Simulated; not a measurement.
# GeSi2H8: results and run times by method

GeSi2H8 has 11 atoms, and is taken here as neutral and with spin multiplicity 3, which need not be its ground state. A run at the PBE0-D4/def2-TZVP level (170 basis functions) finished in 8.0 s, on 4 threads of an Arm Neoverse V2.

Neighbour distances: Ge–Si 2.38 Å, Si–Si 2.35 Å, Ge–H 1.54 Å, Si–H 1.50 Å. Single points, computed with an electronic-structure code. Settings: def2-TZVP (170 functions); unrestricted; no search from other starts. Each run used 4 threads of an Arm Neoverse V2.

| Method | Energy (hartree) | Wall time | Notes |
| --- | --- | --- | --- |
| PBE-D4 | −2659.97319 | 3.7 s | started from an earlier run |
| r²SCAN-D4 | −2660.52918 | 8.5 s | started from an earlier run |
| PBE0-D4 | −2660.08504 | 8.0 s |  |

No ratio to PBE-D4 is drawn for r²SCAN-D4 or PBE0-D4, because of different settings or a start from an earlier run.

The PBE0-D4 run was launched with `dft run in.yaml --threads 4 --pin off --events-out ev --progress --plain --max-ram 3916MiB`.

Each time is the wall time of a single run on a host shared with other jobs, which makes it rough. The program was a development build of December 2026, and later builds may differ in speed. Results belong to these settings; their convergence is not shown here.
